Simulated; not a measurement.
# What PBE and PBE0 cost for Li8Al

Li8Al has 9 atoms, and is taken here with a charge of −1 and with spin multiplicity 3, which need not be its ground state. A run at the PBE0-D4/def2-TZVPD level (179 basis functions) took 19 s, on 4 threads of an Arm Neoverse V2. Every run below took under a minute.

Neighbour distances: Li–Al 2.60 to 2.83 Å, Li–Li 2.85 to 3.16 Å. Single points, run with an electronic-structure code. Settings: def2-TZVPD (179 functions); unrestricted; no search from other starts. Hardware for each run: 4 threads of an Arm Neoverse V2.

| Method | Energy (hartree) | Wall time | Notes |
| --- | --- | --- | --- |
| PBE-D4 | −302.33409 | 5.5 s | started from an earlier run |
| r²SCAN-D4 | −302.57001 | 29 s | started from an earlier run |
| PBE0-D4 | −302.37890 | 19 s |  |

No ratio to PBE-D4 is drawn for r²SCAN-D4 or PBE0-D4, because of different settings or a start from an earlier run. The highest filled level lies above zero in at least one run, where the extra charge is then held only by the finite basis. ⟨S²⟩ of the unrestricted determinant reaches 2.32, against 2.00 for a pure spin state.

The PBE0-D4 run was launched with `dft run in.yaml --threads 4 --pin off --events-out ev --progress --plain --max-ram 3916MiB`.

Times are wall-clock times, each measured once on a shared host, where other jobs can slow it. The times of the program are those of a development build of December 2026. Results belong to these settings; their convergence is not shown here.
